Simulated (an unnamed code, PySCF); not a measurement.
# What KT2 and PBE0 cost for C3H5Cl3

C3H5Cl3 (SMILES CCC(Cl)(Cl)Cl) has 11 atoms, and is taken here as neutral and with spin multiplicity 1. A TDDFT calculation at the PBE0/def2-SVPD level (181 basis functions) took 17 s in PySCF, on 1 thread of an Arm Neoverse V2.

Neighbour distances: C–Cl 1.78 Å, C–C 1.52 Å, C–H 1.09 Å. TDDFT calculations with polarisability, run with PySCF 2.14.0 (with in-house routines). Settings: density fitting. Hardware for each run: 1 thread of an Arm Neoverse V2.

| Method | Basis | Lowest singlet excitation (eV) | HOMO–LUMO gap (eV) | Wall time | Notes |
| --- | --- | --- | --- | --- | --- |
| KT2 | 6-31++G** (150 functions) | 5.45 | 5.30 | 18 s | 1 singlet and 5 triplets |
| PBE0 | def2-SVPD (181 functions) | 6.37 | 7.94 | 17 s | 6 singlets and 2 triplets |

No ratio is drawn from the two times, since the runs differ in settings.

Neighbour distances: C–Cl 1.78 Å, C–C 1.52 Å, C–H 1.09 Å. Single point, run with the unnamed code. Settings: def2-SVP (121 functions); no search from other starts. r²SCAN-D4 result: energy −1497.24985 hartree.

The r²SCAN-D4/def2-SVP run was launched with `dft run input.yaml --threads 2 --pin off --max-ram 4350MiB --events-out events.jsonl --progress --plain --runs-dir runs`.

Each time is the wall time of a single run on a shared host, where other jobs can slow it. The results hold for the settings shown, and need not be converged.
